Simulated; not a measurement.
# Timings for Na2Li: PBE, CCSD(T) and more

Na2Li has 3 atoms, and is taken here as neutral and with spin multiplicity 2. A run at the CCSD(T)/def2-TZVPP level (83 basis functions) took 3.3 s, on 4 threads of an Arm Neoverse V1, building on an earlier run. Every run below took under ten seconds.

Neighbour distances: Na–Li 3.12 Å. Single points, computed with an electronic-structure code. Settings: unrestricted; no search from other starts; started from an earlier run. Each one ran with 4 threads of an Arm Neoverse V1.

| Method | Basis | Energy (hartree) | Correlation energy (hartree) | Dipole (D) | Wall time | Notes |
| --- | --- | --- | --- | --- | --- | --- |
| PBE | def2-TZVP (78 functions) | −331.82704 | – | 0.57 | 0.95 s | also forces |
| r²SCAN | def2-TZVP (78 functions) | −332.00807 | – | – | 2.1 s |  |
| PBE0 | def2-TZVP (78 functions) | −331.85822 | – | – | 0.95 s |  |
| r²SCAN0 | def2-TZVP (78 functions) | −331.99461 | – | – | 2.4 s |  |
| ωB97X-V | def2-TZVP (78 functions) | −331.99224 | – | – | 3.1 s |  |
| CCSD(T) | def2-TZVPP (83 functions) | −331.55388 | −0.41072 | – | 3.3 s | 2 frozen orbitals |

No ratio to PBE/def2-TZVP is drawn for the higher levels, since the runs differ in settings. ⟨S²⟩ of the unrestricted determinant reaches 0.98, against 0.75 for a pure spin state.

The CCSD(T)/def2-TZVPP run was launched with `dft run in.yaml --threads 4 --pin off --events-out ev --progress --plain --max-ram 3916MiB`.

Each time is the wall time of a single run on a host shared with other jobs, which makes it rough. The program was a development build of December 2026, and later builds may differ in speed. Results belong to these settings; their convergence is not shown here.
